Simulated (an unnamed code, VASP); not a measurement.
# What r²SCAN cost for Rb2Pd

The system is a crystal of composition Rb2Pd. A relaxation of cell and atoms at the r²SCAN level (3 atoms, 12×12×12 k mesh) needed 7.4 min in the unnamed code, on 1 thread of an AMD EPYC 7571.

Starting cell: 3 atoms, space group P6/mmm, edges of 5.508, 5.508 and 3.487 Å, angles of 90°, 90° and 120°, 30.54 Å³ per atom. Relaxation of cell and atoms, run with the unnamed code. Settings: plane waves to 500 eV with PAW; a 12×12×12 k mesh; no spin polarisation. r²SCAN took 7.4 min on 1 thread of an AMD EPYC 7571. Result: relaxed volume 34.53 Å³/atom, no gap.

Starting cell: 3 atoms, space group P6/mmm, edges of 4.101, 4.101 and 10.552 Å, angles of 90°, 90° and 120°, 51.24 Å³ per atom. Relaxation of cell and atoms, run with VASP 6.6.1. Settings: plane waves to 500 eV with PAW (Pd, Rb_sv); a 12×12×6 k mesh; no spin polarisation; PBE. Result: relaxed volume 51.94 Å³/atom, no gap.

The r²SCAN run was launched with `dft run input.yaml --threads 1 --pin off --max-ram 2560MiB --backend cpu --events-out ev --progress --plain --runs-dir out`.

Each time is the wall time of a single run on a shared host, where other jobs can slow it. The times of the unnamed code are those of a development build of December 2026. The results hold for the settings shown, and need not be converged.
